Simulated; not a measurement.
# How long does CCSD(T) take for GaH4SeBr?

GaH4SeBr has 7 atoms, and is taken here as neutral and with spin multiplicity 1. A run at the CCSD(T)/def2-TZVPP level (200 basis functions) needed 41 s, on 8 threads of an Intel Xeon Platinum 8488C (Sapphire Rapids).

Neighbour distances: Ga–Br 2.34 Å, Ga–Se 2.71 Å, Se–H 1.47 Å, Ga–H 1.56 Å. The geometry need not be a minimum. Single points, run with an electronic-structure code. Each run used 8 threads of an Intel Xeon Platinum 8488C (Sapphire Rapids).

| Method | Basis | Energy (hartree) | Correlation energy (hartree) | HOMO–LUMO gap (eV) | Wall time | Notes |
| --- | --- | --- | --- | --- | --- | --- |
| LDA | def2-TZVPP (200 functions) | −6892.97040 | – | – | 0.65 s |  |
| PBE-D4 | def2-TZVPP (200 functions) | −6901.97376 | – | – | 1.0 s |  |
| B97M-V | def2-TZVPP (200 functions) | −6901.75220 | – | – | 3.6 s |  |
| r²SCAN-D4 | def2-TZVPP (200 functions) | −6902.98236 | – | – | 1.6 s |  |
| HF | STO-3G (58 functions) | −6821.47009 | – | – | 0.20 s |  |
| B3LYP-D4 | def2-TZVPP (200 functions) | −6903.14770 | – | – | 1.4 s |  |
| PBE0-D4 | def2-TZVPP (200 functions) | −6902.18471 | – | 6.56 | 1.8 s |  |
| ωB97M-V | def2-TZVPP (200 functions) | −6902.61973 | – | – | 3.4 s |  |
| B2PLYP | def2-TZVPP (200 functions) | −6901.88411 | – | – | 2.6 s | 27 frozen orbitals |
| MP2 | def2-QZVPP (387 functions) | −6899.70135 | −1.67351 | – | 9.5 s | 27 frozen orbitals |
| RPA@PBE | def2-TZVPP (200 functions) | −6899.07348 | −1.24994 | – | 1.9 s | 27 frozen orbitals |
| CCSD(T) | def2-TZVPP (200 functions) | −6898.74494 | −0.85438 | – | 41 s | 27 frozen orbitals |

On like hardware and at like settings, B2PLYP/def2-TZVPP took about 2.6 times as long as PBE-D4/def2-TZVPP, RPA@PBE/def2-TZVPP about 1.9 times and CCSD(T)/def2-TZVPP about 41 times. No ratio to PBE-D4/def2-TZVPP is drawn for MP2/def2-QZVPP, since the runs differ in settings.

The CCSD(T)/def2-TZVPP run was launched with `dft run in.yaml --threads 8 --pin off --events-out ev --progress --plain --max-ram 19148MiB`.

Each time is the wall time of a single run on a host shared with other jobs, which makes it rough. The program was a development build of December 2026, and later builds may differ in speed. Unless noted, its times include a search for a lower state from other starts. Results belong to these settings; their convergence is not shown here.
